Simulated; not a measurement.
# Timings for Mg3O3: PBE, CCSD(T) and more

Mg3O3 has 6 atoms, and is taken here as neutral and with spin multiplicity 1. A run at the CCSD(T)/def2-TZVPP level (189 basis functions) needed 2.2 min, on 4 threads of an Arm Neoverse V2, building on an earlier run. Every run below took under five minutes.

Neighbour distances: Mg–Mg 2.95 Å, Mg–O 1.84 Å. Single points, computed with an electronic-structure code. Settings: no search from other starts. Each run used 4 threads of an Arm Neoverse V2.

| Method | Basis | Energy (hartree) | Correlation energy (hartree) | HOMO–LUMO gap (eV) | Wall time | Notes |
| --- | --- | --- | --- | --- | --- | --- |
| PBE-D4 | def2-TZVP (189 functions) | −825.60089 | – | 2.58 | 1.4 s | started from an earlier run |
| revPBE-D4 | def2-TZVP (189 functions) | −825.99502 | – | 2.60 | 1.4 s | started from an earlier run |
| B97M-V | def2-TZVP (189 functions) | −825.98585 | – | 2.86 | 5.5 s | started from an earlier run |
| r²SCAN-D4 | def2-TZVP (189 functions) | −826.01792 | – | 3.25 | 3.1 s | started from an earlier run |
| HF | 6-31G (66 functions) | −823.45409 | – | 10.35 | 0.25 s |  |
| B3LYP-D4 | def2-TZVP (189 functions) | −826.26400 | – | 4.15 | 2.3 s | started from an earlier run |
| PBE0-D4 | def2-TZVP (189 functions) | −825.63267 | – | 4.68 | 2.0 s | started from an earlier run |
| r²SCAN0-D4 | def2-TZVP (189 functions) | −825.95149 | – | 5.14 | 3.9 s | started from an earlier run |
| MP2 | def2-TZVP (189 functions) | −825.00517 | −1.33610 | – | 1.7 s | 6 frozen orbitals; started from an earlier run |
| RPA@PBE | def2-TZVP (189 functions) | −825.55876 | −1.96287 | – | 3.5 s | 6 frozen orbitals; started from an earlier run |
| CCSD(T) | def2-TZVPP (189 functions) | −825.03847 | −1.36941 | – | 2.2 min | 6 frozen orbitals; started from an earlier run |

No ratio to PBE-D4/def2-TZVP is drawn for the higher levels, because of different settings or a start from an earlier run.

The CCSD(T)/def2-TZVPP run was launched with `dft run in.yaml --threads 4 --pin off --events-out ev --progress --plain --max-ram 3916MiB`.

Each time is the wall time of a single run on a shared host, where other jobs can slow it. The times of the program are those of a development build of December 2026. Results belong to these settings; their convergence is not shown here.
